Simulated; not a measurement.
The cost of calculations on Al2H3S

Al2H3S has 6 atoms, and is taken here as neutral and with spin multiplicity 2. A run at the CCSD(T)/def2-TZVPP level (168 basis functions) took 97 s, on 2 threads of an Intel Xeon Platinum 8259CL (Cascade Lake). Every run below took under five minutes.

Neighbour distances: Al–S 2.43 to 2.45 Å, Al–Al 2.38 Å, S–H 1.35 Å, Al–H 1.58 Å. Single points, run with an electronic-structure code. Settings: def2-TZVPP (168 functions); unrestricted. Each one ran with 2 threads of an Intel Xeon Platinum 8259CL (Cascade Lake).

Method     Energy (hartree)  Correlation energy (hartree)  Wall time  Notes
PBE-D4     −884.42264        –                             6.5 s
r²SCAN-D4  −884.78430        –                             12 s
B3LYP-D4   −884.93311        –                             11 s
PBE0-D4    −884.49964        –                             12 s
ωB97M-V    −884.79206        –                             27 s
CCSD(T)    −883.50685        −0.38248                      97 s       15 frozen orbitals

No ratio to PBE-D4 is drawn for the higher levels, because of different settings or searches for a lower state.

The CCSD(T) run was launched with:
    dft run in.yaml --threads 2 --pin off --events-out ev --progress --plain --max-ram 4352MiB

Each time is the wall time of a single run on a host shared with other jobs, which makes it rough. The times of the program are those of a development build of December 2026. Unless noted, its times include a search for a lower state from other starts. Results belong to these settings; their convergence is not shown here.
